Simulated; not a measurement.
# What HF and r²SCAN cost for C6H10Si

C6H10Si (SMILES C=CC1CC(=C)[SiH2]1) has 17 atoms, and is taken here as neutral and with spin multiplicity 1. A run at the r²SCAN-D4/def2-SVP level (152 basis functions) finished in 1.9 s, on 4 threads of an Arm Neoverse V2. Every run below took under ten seconds.

Neighbour distances: Si–C 1.89 to 1.94 Å, C–C 1.32 to 1.55 Å, Si–H 1.46 Å, C–H 1.08 to 1.09 Å. Single points, run with an electronic-structure code. Each one ran with 4 threads of an Arm Neoverse V2.
- r²SCAN-D4 (def2-SVP, 152 functions; no search from other starts): 1.9 s; energy −523.63446 hartree
- HF (STO-3G, 49 functions): 0.16 s; energy −515.77233 hartree

No cost ratio is given, since the runs differ in settings.

The r²SCAN-D4/def2-SVP run was launched with `dft run input.yaml --threads 4 --pin off --max-ram 7830MiB --events-out events.jsonl --progress --plain --runs-dir runs`.

Times are wall-clock times, each measured once on a shared host, where other jobs can slow it. The program was a development build of December 2026, and later builds may differ in speed. Unless noted, its times include a search for a lower state from other starts. Results belong to these settings; their convergence is not shown here.
